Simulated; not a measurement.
# How long does r²SCAN take for CH3AlMgO?

CH3AlMgO (SMILES [CH3][Mg][Al+][O-]) has 7 atoms, and is taken here as neutral and with spin multiplicity 1. A run at the r²SCAN-D4/def2-SVP level (79 basis functions) finished in 2.5 s, on 1 thread of an Arm Neoverse V1.

Neighbour distances: Mg–Al 2.67 Å, Al–O 1.57 Å, Mg–C 2.12 Å, C–H 1.09 Å. Single points, computed with an electronic-structure code. Hardware for each run: 1 thread of an Arm Neoverse V1.

| Method | Basis | Energy (hartree) | Wall time | Notes |
| --- | --- | --- | --- | --- |
| r²SCAN-D4 | def2-SVP (79 functions) | −557.27837 | 2.5 s | no search from other starts |
| HF | STO-3G (31 functions) | −549.02407 | 0.16 s |  |

No cost ratio is given, since the runs differ in settings.

The r²SCAN-D4/def2-SVP run was launched with `dft run input.yaml --threads 1 --pin off --max-ram 2610MiB --events-out events.jsonl --progress --plain --runs-dir runs`.

Each time is the wall time of a single run on a shared host, where other jobs can slow it. The program was a development build of December 2026, and later builds may differ in speed. Unless noted, its times include a search for a lower state from other starts. The results hold for the settings shown, and need not be converged.
